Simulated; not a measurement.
# Timings for C4H2N2Se: r²SCAN, CCSD(T) and more

C4H2N2Se (SMILES N#Cc1c[se]cn1) has 9 atoms, and is taken here as neutral and with spin multiplicity 1. A run at the CCSD(T)/def2-SVP level (126 basis functions) finished in 26 s, on 2 threads of an Intel Xeon. Every run below took under a minute.

Neighbour distances: C–Se 1.86 to 1.90 Å, C–N 1.16 to 1.38 Å, C–C 1.38 to 1.44 Å, C–H 1.09 Å. Single points, computed with an electronic-structure code. Each one ran with 2 threads of an Intel Xeon.

| Method | Basis | Energy (hartree) | Correlation energy (hartree) | Wall time | Notes |
| --- | --- | --- | --- | --- | --- |
| MP2 | def2-TZVPP (262 functions) | −2662.70402 | −1.27307 | 13 s | 15 frozen orbitals |
| CCSD(T) | def2-SVP (126 functions) | −2661.95431 | −1.12226 | 26 s | 15 frozen orbitals |

No ratio is drawn from the two times, since the runs differ in settings.

Another geometry was used too. Neighbour distances: C–Se 1.84 to 1.89 Å, C–N 1.15 to 1.36 Å, C–C 1.37 to 1.41 Å, C–H 1.08 Å. Single point, run with an electronic-structure code. Settings: def2-SVP (126 functions); no search from other starts. r²SCAN-D4 took 2.3 s on 2 threads of an Intel Xeon. Result: energy −2664.00474 hartree.

The CCSD(T)/def2-SVP run was launched with `dft run input.yaml --threads 2 --pin off --max-ram 4350MiB --events-out events.jsonl --progress --plain --runs-dir runs`.

Each time is the wall time of a single run on a host shared with other jobs, which makes it rough. The times of the program are those of a development build of December 2026. Unless noted, its times include a search for a lower state from other starts. Results belong to these settings; their convergence is not shown here.
